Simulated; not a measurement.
What PBE and CCSD(T) cost for Sn2O4

Sn2O4 has 6 atoms, and is taken here with a charge of +1 and with spin multiplicity 2. A run at the CCSD(T)/def2-SVP level (108 basis functions) finished in 42 s, on 4 threads of an Intel Xeon Platinum 8581C (Emerald Rapids), building on an earlier run. Every run below took under a minute.

Neighbour distances: Sn–O 1.99 to 2.41 Å, O–O 1.31 Å. Single points, computed with an electronic-structure code. Settings: unrestricted; no search from other starts; core potential; started from an earlier run. Hardware for each run: 4 threads of an Intel Xeon Platinum 8581C (Emerald Rapids).

Method     Basis                      Energy (hartree)  Correlation energy (hartree)  Wall time  Notes
PBE-D4     def2-TZVP (224 functions)  −728.92872        –                             2.7 s      also forces
r²SCAN-D4  def2-TZVP (224 functions)  −729.21485        –                             5.5 s
B3LYP-D4   def2-TZVP (224 functions)  −729.34125        –                             10 s
PBE0-D4    def2-TZVP (224 functions)  −728.87398        –                             11 s
ωB97X-V    def2-TZVP (224 functions)  −729.01755        –                             23 s
CCSD(T)    def2-SVP (108 functions)   −726.37594        −0.93235                      42 s       12 frozen orbitals

No ratio to PBE-D4/def2-TZVP is drawn for the higher levels, since the runs differ in settings. ⟨S²⟩ of the unrestricted determinant reaches 1.45, against 0.75 for a pure spin state. The T1 diagnostic reaches 0.049, so coupled cluster is less dependable here than usual.

The CCSD(T)/def2-SVP run was launched with:
    dft run in.yaml --threads 4 --pin off --events-out ev --progress --plain --max-ram 4787MiB

Each time is the wall time of a single run on a shared host, where other jobs can slow it. The times of the program are those of a development build of December 2026. The results hold for the settings shown, and need not be converged.
